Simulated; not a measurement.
# SnGeH3F3 at 4 levels of theory: results, times and hardware

SnGeH3F3 (SMILES [F][Ge]([F])([F])[SnH3]) has 8 atoms, and is taken here as neutral and with spin multiplicity 1. A run at the CCSD(T)/def2-SVP level (115 basis functions) needed 24 s, on 2 threads of an Intel Xeon Platinum 8259CL (Cascade Lake). Every run below took under a minute.

Neighbour distances: Sn–Ge 2.62 Å, Ge–F 1.75 Å, Sn–H 1.72 Å. Single points, run with an electronic-structure code. Settings: core potential. Each run used 2 threads of an Intel Xeon Platinum 8259CL (Cascade Lake).
- PBE0 (def2-TZVPD, 257 functions; also forces): 15 s; energy −2592.34957 hartree, HOMO–LUMO gap 7.69 eV, dipole 4.67 D
- MP2 (def2-TZVPP, 233 functions; 16 frozen orbitals): 11 s; energy −2590.36534 hartree, correlation energy −1.32940 hartree
- CCSD(T) (def2-SVP, 115 functions; 16 frozen orbitals): 24 s; energy −2589.30431 hartree, correlation energy −0.93564 hartree

No ratio to PBE0/def2-TZVPD is drawn for MP2/def2-TZVPP or CCSD(T)/def2-SVP, since the runs differ in settings.

Another geometry was used too. Neighbour distances: Sn–Ge 2.60 Å, Ge–F 1.74 Å, Sn–H 1.67 Å. Single point, computed with an electronic-structure code. Settings: def2-SVP (115 functions); no search from other starts; core potential. r²SCAN-D4 took 1.9 s on 2 threads of an Intel Xeon Platinum 8259CL (Cascade Lake). Result: energy −2592.18313 hartree, HOMO–LUMO gap 6.49 eV.

The CCSD(T)/def2-SVP run was launched with `dft run input.yaml --threads 2 --pin off --max-ram 4350MiB --events-out events.jsonl --progress --plain --runs-dir runs`.

Each time is the wall time of a single run on a shared host, where other jobs can slow it. The times of the program are those of a development build of December 2026. Unless noted, its times include a search for a lower state from other starts. Results belong to these settings; their convergence is not shown here.
